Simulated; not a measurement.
# The cost of calculations on C2H3FN2

C2H3FN2 has 8 atoms, and is taken here as neutral and with spin multiplicity 3, which need not be its ground state. A run at the B2PLYP/def2-SVP level (85 basis functions) took 6.5 s, on 2 threads of an Arm Neoverse V2. Every run below took under ten seconds.

Neighbour distances: C–F 1.34 Å, C–N 1.25 to 1.29 Å, C–C 1.47 Å, N–H 1.01 to 1.02 Å. Single point, computed with an electronic-structure code. Settings: def2-SVP (85 functions); unrestricted. B2PLYP (5 frozen orbitals) took 6.5 s on 2 threads of an Arm Neoverse V2. Result: energy −286.71268 hartree.

Another geometry was used too. Neighbour distances: C–F 1.57 Å, C–N 1.16 to 1.45 Å, C–C 1.52 Å, N–H 1.05 Å. No bond of normal length joins C2HFN2, H and H, which come within 1.28 Å. The geometry need not be a minimum. Single point with forces, run with an electronic-structure code. Settings: STO-3G (28 functions); unrestricted. r²SCAN50-D3(BJ)-ATM took 1.8 s on 2 threads of an Arm Neoverse V2. Result: energy −282.97500 hartree, dipole 1.29 D.

The B2PLYP/def2-SVP run was launched with `dft run in.yaml --threads 2 --pin off --events-out ev --progress --plain --max-ram 4352MiB`.

Times are wall-clock times, each measured once on a shared host, where other jobs can slow it. The program was a development build of December 2026, and later builds may differ in speed. Unless noted, its times include a search for a lower state from other starts. The results hold for the settings shown, and need not be converged.
